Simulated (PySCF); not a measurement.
# GdB4H16 at 2 levels of theory: results, times and hardware

GdB4H16 has 21 atoms, and is taken here with a charge of −1 and with spin multiplicity 1. A run at the CAM-B3LYP level (169 basis functions) took 14 s in PySCF, on 4 threads of an Arm Neoverse V1, building on an earlier run.

Neighbour distances: Gd–B 2.53 Å, Gd–H 2.36 Å, B–H 1.21 to 1.25 Å. Single points with forces, computed with PySCF 2.14.0. Settings: Gd lcecp-1-SVP with ECP53, B def2-SVP, H def2-SVP (169 functions); density fitting; 7 f electrons in the core, outside the multiplicity; started from an earlier run. Each run used 4 threads of an Arm Neoverse V1.

| Method | Energy (hartree) | HOMO–LUMO gap (eV) | Wall time |
| --- | --- | --- | --- |
| revPBE | −144.98976 | 6.87 | 12 s |
| CAM-B3LYP | −144.86874 | 10.71 | 14 s |

No cost ratio is given, because of a start from an earlier run.

The CAM-B3LYP run was launched with `OMP_NUM_THREADS=4 python run.py`.

Times are wall-clock times, each measured once on a host shared with other jobs, which makes it rough. The results hold for the settings shown, and need not be converged.
